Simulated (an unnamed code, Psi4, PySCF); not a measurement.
# The cost of calculations on C4H8O2

C4H8O2 (SMILES C1COCOC1) has 14 atoms, and is taken here as neutral and with spin multiplicity 1. A run at the CCSD(T)/def2-TZVPP level (298 basis functions) took 16 s in the unnamed code, on one NVIDIA H100 GPU and 2 threads of an AMD EPYC 7R13 (Zen 3).

Neighbour distances: C–O 1.40 to 1.42 Å, C–C 1.53 Å, C–H 1.09 to 1.10 Å. Single points, computed with the unnamed code. Hardware for each run: one NVIDIA H100 GPU and 2 threads of an AMD EPYC 7R13 (Zen 3).

| Method | Basis | Energy (hartree) | Correlation energy (hartree) | HOMO–LUMO gap (eV) | Dipole (D) | Wall time | Notes |
| --- | --- | --- | --- | --- | --- | --- | --- |
| LDA | def2-TZVPP (298 functions) | −305.24712 | – | 6.17 | – | 13 s |  |
| revPBE-D4 | def2-TZVPP (298 functions) | −307.71900 | – | 6.28 | – | 13 s |  |
| B97M-V | def2-TZVPP (298 functions) | −307.74016 | – | 6.88 | – | 14 s |  |
| r²SCAN-D4 | def2-TZVPP (298 functions) | −307.61522 | – | 7.24 | 1.13 | 17 s | also forces |
| BHLYP-D4 | def2-TZVPP (298 functions) | −307.61996 | – | 10.78 | – | 15 s |  |
| HSE06-D4 | def2-TZVPP (298 functions) | −307.42560 | – | 7.85 | – | 16 s |  |
| PBE0-D4 | def2-TZVPP (298 functions) | −307.44246 | – | 8.63 | – | 14 s |  |
| B2PLYP | def2-TZVPP (298 functions) | −307.53761 | – | – | – | 17 s | 6 frozen orbitals |
| MP2 | def2-QZVPP (582 functions) | −307.19157 | −1.22672 | – | – | 26 s | 6 frozen orbitals |
| RPA@PBE | def2-TZVPP (298 functions) | −307.72152 | −1.83730 | – | – | 24 s | 6 frozen orbitals |
| CCSD(T) | def2-TZVPP (298 functions) | −307.18389 | −1.23316 | – | – | 16 s | 6 frozen orbitals |
| BCCD(T) | def2-TZVPP (298 functions) | −307.18425 | −1.23351 | – | – | 44 s | 6 frozen orbitals |

No ratio to LDA/def2-TZVPP is drawn for the higher levels, because of different settings or a GPU on a shared host. A busy host probably lengthened these runs.

Another geometry was used too. Neighbour distances: C–O 1.39 to 1.41 Å, C–C 1.52 Å, C–H 1.09 to 1.11 Å. Single points, run with the unnamed code.

| Method | Basis | Energy (hartree) | Correlation energy (hartree) | HOMO–LUMO gap (eV) | Dipole (D) | Wall time | Hardware | Notes |
| --- | --- | --- | --- | --- | --- | --- | --- | --- |
| HF | STO-3G (38 functions) | −301.98847 | – | 23.76 | 1.91 | 1.9 s | 1 thread, Arm Neoverse V1 | also forces |
| SC-NEVPT2(4,4) | 6-31G (70 functions) | −306.27779 | – | – | – | 5.1 s | 1 thread, Arm Neoverse V2 |  |
| CCSDT | STO-3G (38 functions) | −302.34312 | −0.35466 | – | – | 4.5 s | 1 thread, AMD EPYC 9R45 (Zen 5) | 6 frozen orbitals |

No ratio to HF/STO-3G is drawn for SC-NEVPT2(4,4)/6-31G or CCSDT/STO-3G, since the runs differ in hardware and settings.

The geometry is the same as just above. Single points, run with Psi4 1.11. Settings: 6-31G* (100 functions).

| Method | Energy (hartree) | Correlation energy (hartree) | HOMO–LUMO gap (eV) | Dipole (D) | Hardware | Notes |
| --- | --- | --- | --- | --- | --- | --- |
| BLYP | −307.53408 | – | 7.46 | 1.77 | 1 thread, Intel Xeon 6975P-C (Granite Rapids) |  |
| r²SCAN | −307.48476 | – | 8.44 | 1.91 | 1 thread, Intel Xeon 6975P-C (Granite Rapids) | also forces |
| HF | −305.83142 | – | 17.88 | 2.32 | 1 thread, Intel Xeon Platinum 8581C (Emerald Rapids) |  |
| ωB97M-V | −307.53619 | – | 14.57 | 1.98 | 1 thread, Intel Xeon 6975P-C (Granite Rapids) |  |
| B2PLYP | −307.32757 | – | – | – | 1 thread, Intel Xeon Platinum 8259CL (Cascade Lake) | 6 frozen orbitals; density fitting for correlation |
| MP2 | −306.69073 | −0.85931 | – | – | 1 thread, Intel Xeon Platinum 8581C (Emerald Rapids) | 6 frozen orbitals |

Neighbour distances: C–O 1.40 to 1.42 Å, C–C 1.53 Å, C–H 1.09 to 1.10 Å. Single points with forces, computed with PySCF 2.14.0. Hardware for each run: 1 thread of an Arm Neoverse V2.

| Method | Basis | Energy (hartree) | Correlation energy (hartree) | HOMO–LUMO gap (eV) | Dipole (D) | Notes |
| --- | --- | --- | --- | --- | --- | --- |
| PBE | def2-SVP (124 functions) | −307.05646 | – | 6.55 | 1.07 |  |
| HF | def2-SVP (124 functions) | −305.59652 | – | 16.08 | 1.27 |  |
| PBE0 | def2-SVP (124 functions) | −307.08549 | – | 9.06 | 1.14 |  |
| MP2 | 6-31+G* (124 functions) | −306.70275 | −0.87059 | – | – | 6 frozen orbitals |

With matching settings and hardware, PBE0/def2-SVP took about as long as PBE/def2-SVP. No ratio to PBE/def2-SVP is drawn for MP2/6-31+G*, since the runs differ in settings.

The CCSD(T)/def2-TZVPP run was launched with `dft run in.yaml --threads 2 --pin off --events-out ev --progress --plain --max-ram 32768MiB --backend cuda --devices 0, --max-vram 18GiB`.

Times are wall-clock times, each measured once on a host shared with other jobs, which makes it rough. Other jobs may have used the GPU too. The unnamed code was a development build of December 2026, and later builds may differ in speed. Unless noted, its times include a search for a lower state from other starts. The results hold for the settings shown, and need not be converged.
